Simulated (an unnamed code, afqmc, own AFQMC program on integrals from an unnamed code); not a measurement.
# What PBE and CCSDT(Q) cost for TiCl

TiCl has 2 atoms, and is taken here with a charge of +1 and with spin multiplicity 7, which need not be its ground state. A run at the CCSDT(Q)/def2-SVP level (49 basis functions) took 4.2 min in the unnamed code, on 1 thread of an Arm Neoverse V1.

No bond of normal length joins Ti and Cl, which come within 3.28 Å. Single points, run with the unnamed code. Settings: unrestricted.

| Method | Basis | Energy (hartree) | Correlation energy (hartree) | Wall time | Hardware | Notes |
| --- | --- | --- | --- | --- | --- | --- |
| PBE | def2-SVP (49 functions) | −1308.31056 | – | 1.7 min | 1 thread, Arm Neoverse V1 |  |
| r²SCAN | def2-SVP (49 functions) | −1308.67407 | – | 4.5 min | 1 thread, Arm Neoverse V1 |  |
| HF | def2-SVP (49 functions) | −1307.13682 | – | 16 s | 1 thread, Arm Neoverse V1 |  |
| B3LYP | def2-SVP (49 functions) | −1308.76254 | – | 23 s | 1 thread, Arm Neoverse V1 |  |
| HSE06 | def2-SVP (49 functions) | −1308.37065 | – | 29 s | 1 thread, Arm Neoverse V1 |  |
| ωB97M-V | def2-SVP (49 functions) | −1308.65338 | – | 2.2 min | 1 thread, Arm Neoverse V1 |  |
| B2PLYP | def2-SVP (49 functions) | −1308.33870 | – | 43 s | 1 thread, Arm Neoverse V1 | 14 frozen orbitals |
| RPA@PBE | def2-SVP (49 functions) | −1307.39219 | −0.26641 | 66 s | 1 thread, Arm Neoverse V1 | 14 frozen orbitals |
| CCSD(T) | def2-SVP (49 functions) | −1307.27573 | −0.13891 | 2.3 min | 1 thread, Arm Neoverse V1 | 14 frozen orbitals |
| CCSD(T) | def2-TZVPP (106 functions) | −1307.62073 | −0.20027 | 28 s | 1 × NVIDIA H100 + 1 thread, AMD EPYC 7R13 (Zen 3) | 14 frozen orbitals |
| CCSDT(Q) | def2-SVP (49 functions) | −1307.27644 | −0.13961 | 4.2 min | 1 thread, Arm Neoverse V1 | 14 frozen orbitals |

No ratio to PBE/def2-SVP is drawn for the higher levels, because of different hardware or settings or searches for a lower state. CCSDT(Q)/def2-SVP lies 0.71 millihartree below CCSD(T)/def2-SVP.

The geometry is the same as above. Single point, computed with afqmc (an in-house AFQMC program). Settings: def2-SVP (49 functions); unrestricted; 10 correlated electrons; integrals made beforehand. AFQMC/CISD (phaseless, with the CISD trial state; statistical error 0.06 millihartree) result: energy −1307.27579 hartree.

The CCSDT(Q)/def2-SVP run was launched with `dft run in.yaml --threads 1 --pin off --events-out ev --progress --plain --max-ram 2393MiB`.

Each time is the wall time of a single run on a shared host, where other jobs can slow it. Other jobs may have used the GPU too. The unnamed code was a development build of December 2026, and later builds may differ in speed. Unless noted, its times include a search for a lower state from other starts. Results belong to these settings; their convergence is not shown here.
